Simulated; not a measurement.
The cost of calculations on Ge2SiH4

Ge2SiH4 has 7 atoms, and is taken here as neutral and with spin multiplicity 1. A run at the r²SCAN-D4/def2-SVP level (102 basis functions) took 1.1 s, on 2 threads of an Intel Xeon 6975P-C (Granite Rapids). Every run below took under ten seconds.

Neighbour distances: Ge–Ge 2.58 Å, Ge–Si 2.37 to 2.70 Å, Ge–H 1.52 to 1.64 Å. Single points, computed with an electronic-structure code. Hardware for each run: 2 threads of an Intel Xeon 6975P-C (Granite Rapids).

Method     Basis                     Energy (hartree)  HOMO–LUMO gap (eV)  Wall time  Notes
r²SCAN-D4  def2-SVP (102 functions)  −4445.16034       1.53                1.1 s      no search from other starts
HF         STO-3G (49 functions)     −4391.31662       –                   0.24 s

No ratio is drawn from the two times, since the runs differ in settings.

The r²SCAN-D4/def2-SVP run was launched with:
    dft run input.yaml --threads 2 --pin off --max-ram 4350MiB --events-out events.jsonl --progress --plain --runs-dir runs

Each time is the wall time of a single run on a shared host, where other jobs can slow it. The times of the program are those of a development build of December 2026. Unless noted, its times include a search for a lower state from other starts. Results belong to these settings; their convergence is not shown here.
